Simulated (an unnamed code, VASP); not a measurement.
# How long does r²SCAN take for K2WF4?

The system is a crystal of composition K2WF4. A relaxation of cell and atoms at the r²SCAN level (14 atoms, 3×3×3 k mesh) needed 8.1 min in the unnamed code, on 2 threads of an Arm Neoverse V1, building on an earlier run.

Starting cell: 14 atoms, space group C2/m, edges of 6.347, 7.180 and 7.860 Å, angles of 66.9°, 90° and 116.2°, 20.63 Å³ per atom. Relaxation of cell and atoms, run with the unnamed code. Further output: DOS, populations and fields on a grid. Settings: plane waves to 500 eV with PAW; a 3×3×3 k mesh; no spin polarisation; started from an earlier run. r²SCAN took 8.1 min on 2 threads of an Arm Neoverse V1. Result: relaxed volume 15.21 Å³/atom, gap 0.28 eV.

Another cell: 14 atoms, space group C2/m, edges of 6.270, 7.093 and 7.765 Å, angles of 66.9°, 90° and 116.2°, 19.90 Å³ per atom. Single point with forces and stress, computed with VASP 6.6.1. Settings: plane waves to 520 eV with PAW (F, K_sv, W_sv); a 5×5×4 k mesh; no spin polarisation; PBE. Result: no gap, pressure 15.9 GPa, largest force 6.027 eV/Å.

The forces show that the atoms are well away from equilibrium.

The r²SCAN run was launched with `dft run input.yaml --threads 2 --pin off --max-ram 2560MiB --backend cpu --events-out ev --progress --plain --runs-dir out`.

Times are wall-clock times, each measured once on a host shared with other jobs, which makes it rough. The unnamed code was a development build of December 2026, and later builds may differ in speed. Gaps are read on the k mesh, which can miss the band edges. Results belong to these settings; their convergence is not shown here.
